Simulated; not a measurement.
# CHSeSi2: results and run times by method

CHSeSi2 (SMILES [Si]=C[Si]#[Se+]) has 5 atoms, and is taken here with a charge of +1 and with spin multiplicity 3, which need not be its ground state. A run at the r²SCAN-D4/def2-SVP level (87 basis functions) finished in 3.9 s, on 2 threads of an Arm Neoverse V2. Every run below took under ten seconds.

Neighbour distances: Si–Se 2.24 Å, Si–C 1.81 to 1.85 Å, C–H 1.09 Å. Single points, computed with an electronic-structure code. Settings: unrestricted. Each one ran with 2 threads of an Arm Neoverse V2.
- r²SCAN-D4 (def2-SVP, 87 functions; no search from other starts): 3.9 s; energy −3018.27557 hartree
- HF (STO-3G, 42 functions): 3.9 s; energy −2982.47544 hartree

No cost ratio is given, since the runs differ in settings.

The r²SCAN-D4/def2-SVP run was launched with `dft run input.yaml --threads 2 --pin off --max-ram 4350MiB --events-out events.jsonl --progress --plain --runs-dir runs`.

Times are wall-clock times, each measured once on a host shared with other jobs, which makes it rough. The times of the program are those of a development build of December 2026. Unless noted, its times include a search for a lower state from other starts. Results belong to these settings; their convergence is not shown here.
